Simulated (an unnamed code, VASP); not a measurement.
# The cost of calculations on Mo18

The system is an interface cell of composition Mo18. A relaxation of the atoms and part of the cell at the r²SCAN+rVV10 level (18 atoms, 8×8×3 k mesh) finished in 4.9 min in the unnamed code, on 4 threads of an Intel Xeon 6975P-C (Granite Rapids).

Starting cell: 18 atoms, edges of 4.446, 4.446 and 18.631 Å, angles of 90°, 90° and 120°. Relaxation of the atoms and part of the cell, computed with the unnamed code. Settings: plane waves to 500 eV with PAW (an earlier set); an 8×8×3 k mesh; no spin polarisation. r²SCAN+rVV10 took 4.9 min on 4 threads of an Intel Xeon 6975P-C (Granite Rapids). Result: no gap.

Another structure of this composition: 18 atoms, edges of 4.470, 4.470 and 16.960 Å, angles of 90°, 90° and 120°. Single point with forces and stress, computed with VASP 6.6.1. Settings: plane waves to 400 eV with PAW (Mo_sv); a 9×9×4 k mesh; no spin polarisation; PBE. Result: no gap, largest force 0.017 eV/Å.

The r²SCAN+rVV10 run was launched with `dft run input.yaml --threads 4 --pin off --max-ram 10240MiB --backend cpu --events-out ev --progress --plain --runs-dir out`.

Times are wall-clock times, each measured once on a shared host, where other jobs can slow it. The times of the unnamed code are those of a development build of December 2026. Results belong to these settings; their convergence is not shown here.
